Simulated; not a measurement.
Timings for C6H14N2: LDA, CCSD(T) and more

C6H14N2 (SMILES CCCN=NCCC) has 22 atoms, and is taken here as neutral and with spin multiplicity 1. A run at the CCSD(T)/def2-TZVPP level (444 basis functions) took 57 s, on one NVIDIA H100 GPU and 2 threads of an AMD EPYC 7R13 (Zen 3). Every run below took under a minute.

Neighbour distances: N–N 1.23 Å, C–N 1.46 Å, C–C 1.51 to 1.52 Å, C–H 1.09 to 1.10 Å. Single points, computed with an electronic-structure code. Hardware for each run: one NVIDIA H100 GPU and 2 threads of an AMD EPYC 7R13 (Zen 3).

Method        Basis                       Energy (hartree)  Correlation energy (hartree)  HOMO–LUMO gap (eV)  Dipole (D)  Wall time  Notes
LDA           def2-TZVPP (444 functions)  −343.52541        –                             2.85                –           3.9 s
BLYP-D4       def2-TZVPP (444 functions)  −346.52194        –                             2.99                –           4.0 s
B97M-V        def2-TZVPP (444 functions)  −346.64882        –                             3.69                –           6.5 s
r²SCAN-D4     def2-TZVPP (444 functions)  −346.45085        –                             3.38                0.34        5.0 s      also forces
CAM-B3LYP-D4  def2-TZVPP (444 functions)  −346.48503        –                             8.34                –           5.5 s
HSE06-D4      def2-TZVPP (444 functions)  −346.23113        –                             4.83                –           5.5 s
PBE0-D4       def2-TZVPP (444 functions)  −346.25276        –                             5.63                –           4.0 s
B2PLYP        def2-TZVPP (444 functions)  −346.34404        –                             –                   –           6.5 s      8 frozen orbitals
MP2           def2-QZVPP (876 functions)  −345.89752        −1.54042                      –                   –           17 s       8 frozen orbitals
RPA@PBE       def2-TZVPP (444 functions)  −346.64959        −2.38947                      –                   –           8.5 s      8 frozen orbitals
CCSD(T)       def2-TZVPP (444 functions)  −345.92452        −1.58365                      –                   –           57 s       8 frozen orbitals

No ratio to LDA/def2-TZVPP is drawn for the higher levels, because of different settings or a GPU on a shared host.

The CCSD(T)/def2-TZVPP run was launched with:
    dft run in.yaml --threads 2 --pin off --events-out ev --progress --plain --max-ram 22528MiB --backend cuda --devices 0, --max-vram 18GiB

Each time is the wall time of a single run on a host shared with other jobs, which makes it rough. Other jobs may have used the GPU too. The times of the program are those of a development build of December 2026. Unless noted, its times include a search for a lower state from other starts. The results hold for the settings shown, and need not be converged.
